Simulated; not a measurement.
How long does CCSD(T) take for Ge2O4?

Ge2O4 has 6 atoms, and is taken here as neutral and with spin multiplicity 1. A run at the CCSD(T)/def2-SVP level (120 basis functions) needed 18 s, on 4 threads of an Arm Neoverse V2, building on an earlier run. Every run below took under a minute.

Neighbour distances: Ge–Ge 2.63 Å, Ge–O 1.64 to 1.83 Å. Single points, run with an electronic-structure code. Settings: no search from other starts; started from an earlier run. Each one ran with 4 threads of an Arm Neoverse V2.

Method     Basis                      Energy (hartree)  Correlation energy (hartree)  HOMO–LUMO gap (eV)  Wall time  Notes
BLYP-D4    def2-TZVP (220 functions)  −4455.18596       –                             3.14                2.4 s
PBE-D4     def2-TZVP (220 functions)  −4454.15906       –                             3.22                2.4 s
r²SCAN-D4  def2-TZVP (220 functions)  −4454.91031       –                             3.71                5.0 s
HF         def2-TZVP (220 functions)  −4450.29742       –                             13.17               3.2 s
PBE0-D4    def2-TZVP (220 functions)  −4454.21956       –                             5.69                7.5 s      also forces
B2PLYP     def2-TZVP (220 functions)  −4454.15982       –                             –                   7.5 s      22 frozen orbitals
MP2        def2-TZVP (220 functions)  −4451.74698       −1.44950                      –                   5.5 s      22 frozen orbitals
RPA@PBE    def2-TZVP (220 functions)  −4452.27924       −2.11834                      –                   6.0 s      22 frozen orbitals
CCSD(T)    def2-SVP (120 functions)   −4450.58677       −1.22380                      –                   18 s       22 frozen orbitals

No ratio to PBE-D4/def2-TZVP is drawn for the higher levels, because of different settings or a start from an earlier run.

The CCSD(T)/def2-SVP run was launched with:
    dft run in.yaml --threads 4 --pin off --events-out ev --progress --plain --max-ram 4787MiB

Each time is the wall time of a single run on a host shared with other jobs, which makes it rough. The program was a development build of December 2026, and later builds may differ in speed. The results hold for the settings shown, and need not be converged.
